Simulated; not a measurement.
# The cost of calculations on CH3FSeSn

CH3FSeSn (SMILES C[Se]#[Sn][F]) has 7 atoms, and is taken here as neutral and with spin multiplicity 1. A run at the CCSD(T)/def2-SVP level (101 basis functions) needed 11 s, on 2 threads of an Arm Neoverse V2.

Neighbour distances: Sn–Se 2.58 Å, Sn–F 1.97 Å, C–Se 1.98 Å, C–H 1.10 Å. Single points, run with an electronic-structure code. Settings: core potential. Each run used 2 threads of an Arm Neoverse V2.

| Method | Basis | Energy (hartree) | Correlation energy (hartree) | HOMO–LUMO gap (eV) | Dipole (D) | Wall time | Notes |
| --- | --- | --- | --- | --- | --- | --- | --- |
| PBE0 | def2-TZVPD (217 functions) | −2755.33169 | – | 4.30 | 4.03 | 8.1 s | also forces |
| MP2 | def2-TZVPP (202 functions) | −2753.39284 | −1.00689 | – | – | 4.5 s | 15 frozen orbitals |
| CCSD(T) | def2-SVP (101 functions) | −2752.60607 | −0.70332 | – | – | 11 s | 15 frozen orbitals |

No ratio to PBE0/def2-TZVPD is drawn for MP2/def2-TZVPP or CCSD(T)/def2-SVP, since the runs differ in settings.

Another geometry was used too. Neighbour distances: Sn–Se 2.57 Å, Sn–F 2.04 Å, C–Se 2.00 Å, C–H 1.08 to 1.09 Å. Single point, run with an electronic-structure code. Settings: def2-SVP (101 functions); no search from other starts; core potential. r²SCAN-D4 took 1.7 s on 2 threads of an Arm Neoverse V2. Result: energy −2755.28133 hartree.

The CCSD(T)/def2-SVP run was launched with `dft run input.yaml --threads 2 --pin off --max-ram 4350MiB --events-out events.jsonl --progress --plain --runs-dir runs`.

Each time is the wall time of a single run on a shared host, where other jobs can slow it. The times of the program are those of a development build of December 2026. Unless noted, its times include a search for a lower state from other starts. Results belong to these settings; their convergence is not shown here.
